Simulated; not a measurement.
# Timings for LiAlHCl: PBE, CCSD(T) and more

LiAlHCl has 4 atoms, and is taken here as neutral and with spin multiplicity 1. A run at the CCSD(T)/def2-TZVPP level (117 basis functions) took 2.7 s, on 2 threads of an Arm Neoverse V2.

Neighbour distances: Al–Cl 2.39 Å, Li–Cl 2.19 Å, Li–Al 2.51 Å, Al–H 1.62 Å. Single points, run with an electronic-structure code. Settings: def2-TZVPP (117 functions). Each run used 2 threads of an Arm Neoverse V2.
- PBE-D4: 0.70 s; energy −710.47914 hartree
- r²SCAN-D4: 1.7 s; energy −710.76184 hartree
- B3LYP-D4: 0.95 s; energy −710.87918 hartree
- PBE0-D4: 0.90 s; energy −710.54293 hartree, HOMO–LUMO gap 3.87 eV
- ωB97M-V: 3.4 s; energy −710.77904 hartree
- CCSD(T) (10 frozen orbitals): 2.7 s; energy −709.88374 hartree, correlation energy −0.35512 hartree

At the same numerical settings on the same kind of machine, ωB97M-V took about 2.0 times as long as r²SCAN-D4, and CCSD(T) about 1.6 times. No ratio to r²SCAN-D4 is drawn for B3LYP-D4 or PBE0-D4, because of a very short run.

The CCSD(T) run was launched with `dft run in.yaml --threads 2 --pin off --events-out ev --progress --plain --max-ram 4352MiB`.

Times are wall-clock times, each measured once on a host shared with other jobs, which makes it rough. The program was a development build of December 2026, and later builds may differ in speed. Unless noted, its times include a search for a lower state from other starts. Results belong to these settings; their convergence is not shown here.
